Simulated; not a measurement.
How long does CCSD(T) take for C2H3NOSe?

C2H3NOSe (SMILES N#CC[SeH]=O) has 8 atoms, and is taken here as neutral and with spin multiplicity 1. A run at the CCSD(T)/def2-SVP level (103 basis functions) took 4.8 s, on 2 threads of an AMD EPYC 9R45 (Zen 5). Every run below took under ten seconds.

Neighbour distances include: Se–O 1.63 Å, C–Se 2.01 Å, C–N 1.16 Å, C–C 1.44 Å. Single points, run with an electronic-structure code. Each one ran with 2 threads of an AMD EPYC 9R45 (Zen 5).

Method   Basis                       Energy (hartree)  Correlation energy (hartree)  HOMO–LUMO gap (eV)  Dipole (D)  Wall time  Notes
PBE0     def2-TZVPD (235 functions)  −2609.02357       –                             6.29                0.47        3.6 s      also forces
MP2      def2-TZVPP (214 functions)  −2607.65615       −1.03214                      –                   –           2.0 s      13 frozen orbitals
CCSD(T)  def2-SVP (103 functions)    −2606.96233       −0.90146                      –                   –           4.8 s      13 frozen orbitals

No ratio to PBE0/def2-TZVPD is drawn for MP2/def2-TZVPP or CCSD(T)/def2-SVP, since the runs differ in settings.

Another geometry was used too. Neighbour distances include: Se–O 1.58 Å, C–Se 2.02 Å, C–N 1.14 Å, C–C 1.43 Å. Single point, run with an electronic-structure code. Settings: def2-SVP (103 functions); no search from other starts. r²SCAN-D4 took 0.62 s on 2 threads of an AMD EPYC 9R45 (Zen 5). Result: energy −2608.87034 hartree.

The CCSD(T)/def2-SVP run was launched with:
    dft run input.yaml --threads 2 --pin off --max-ram 4350MiB --events-out events.jsonl --progress --plain --runs-dir runs

Each time is the wall time of a single run on a shared host, where other jobs can slow it. The program was a development build of December 2026, and later builds may differ in speed. Unless noted, its times include a search for a lower state from other starts. The results hold for the settings shown, and need not be converged.
